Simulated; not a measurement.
# CH3MgSi at 6 levels of theory: results, times and hardware

CH3MgSi has 6 atoms, and is taken here with a charge of +1 and with spin multiplicity 1. A run at the CCSD(T)/def2-TZVPP level (147 basis functions) finished in 8.5 s, on 2 threads of an Intel Xeon 6975P-C (Granite Rapids).

Neighbour distances include: Mg–Si 2.58 Å, Si–C 1.83 Å, Mg–C 2.10 Å, Si–H 1.70 Å. Single points, run with an electronic-structure code. Settings: def2-TZVPP (147 functions). Each run used 2 threads of an Intel Xeon 6975P-C (Granite Rapids).
- PBE-D4: 1.0 s; energy −528.85223 hartree
- r²SCAN-D4: 1.5 s; energy −529.09557 hartree
- B3LYP-D4: 1.2 s; energy −529.22390 hartree
- PBE0-D4: 1.0 s; energy −528.89959 hartree, HOMO–LUMO gap 3.16 eV
- ωB97M-V: 3.5 s; energy −529.12348 hartree
- CCSD(T) (7 frozen orbitals): 8.5 s; energy −528.38145 hartree, correlation energy −0.51696 hartree

With matching settings and hardware, r²SCAN-D4 took about 1.5 times as long as PBE-D4, ωB97M-V about 3.5 times and CCSD(T) about 8.5 times.

The CCSD(T) run was launched with `dft run in.yaml --threads 2 --pin off --events-out ev --progress --plain --max-ram 4352MiB`.

Each time is the wall time of a single run on a shared host, where other jobs can slow it. The program was a development build of December 2026, and later builds may differ in speed. Unless noted, its times include a search for a lower state from other starts. The results hold for the settings shown, and need not be converged.
